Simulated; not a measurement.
# What r²SCAN and PBE0 cost for GePSeF

GePSeF (SMILES F[P]1#[Ge][Se]1) has 4 atoms, and is taken here as neutral and with spin multiplicity 3, which need not be its ground state. A run at the PBE0/def2-TZVPD level (194 basis functions) finished in 21 s, on 2 threads of an Arm Neoverse V1. Every run below took under a minute.

Neighbour distances: Ge–Se 2.60 Å, P–Se 2.16 Å, Ge–P 2.39 Å, P–F 1.66 Å. Single points, run with an electronic-structure code. Settings: unrestricted. Each one ran with 2 threads of an Arm Neoverse V1.
- r²SCAN-D4 (def2-SVP, 96 functions; no search from other starts): 3.9 s; energy −4918.94688 hartree
- HF (STO-3G, 50 functions): 1.5 s; energy −4860.21141 hartree

No ratio is drawn from the two times, since the runs differ in settings.

Another geometry was used too. Neighbour distances: Ge–Se 2.33 Å, P–Se 2.28 Å, Ge–P 2.40 Å, P–F 1.64 Å. Single point, run with an electronic-structure code. Settings: def2-TZVPD (194 functions); unrestricted. PBE0 took 21 s on 2 threads of an Arm Neoverse V1. Result: energy −4919.04662 hartree.

The PBE0/def2-TZVPD run was launched with `dft run input.yaml --threads 2 --pin off --max-ram 4350MiB --events-out events.jsonl --progress --plain --runs-dir runs`.

Each time is the wall time of a single run on a shared host, where other jobs can slow it. The program was a development build of December 2026, and later builds may differ in speed. Unless noted, its times include a search for a lower state from other starts. The results hold for the settings shown, and need not be converged.
